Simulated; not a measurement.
# Ca2SnN2: results and run times by method

The system is a crystal of composition Ca2SnN2. A run at the r²SCAN level (5 atoms, 10×10×10 k mesh) needed 55 s, on 1 thread of an Intel Xeon at 2.7 GHz. Every run below took under five minutes.

Cell: 5 atoms, space group Imm2, edges of 5.894 Å, angles of 146.9°, 62.1° and 129.1°, 17.19 Å³ per atom. Single points with forces and stress, run with an electronic-structure code. Settings: a 10×10×10 k mesh; no spin polarisation. Hardware for each run: 1 thread of an Intel Xeon at 2.7 GHz.
- PBE (plane waves to 420 eV with PAW; also bands on a path, DOS, Bader charges, populations and fields on a grid): 3.1 min; gap 1.09 eV, pressure 0.0 GPa, largest force 0.005 eV/Å
- r²SCAN (plane waves to 500 eV with PAW): 55 s; gap 1.32 eV, pressure −2.1 GPa, largest force 0.179 eV/Å

No cost ratio is given, since the runs differ in settings.

The r²SCAN run was launched with `dft run input.yaml --threads 1 --pin off --max-ram 2560MiB --backend cpu --events-out ev --progress --plain --runs-dir out`.

Each time is the wall time of a single run on a shared host, where other jobs can slow it. The program was a development build of December 2026, and later builds may differ in speed. Gaps are read on the k mesh, which can miss the band edges. The results hold for the settings shown, and need not be converged.
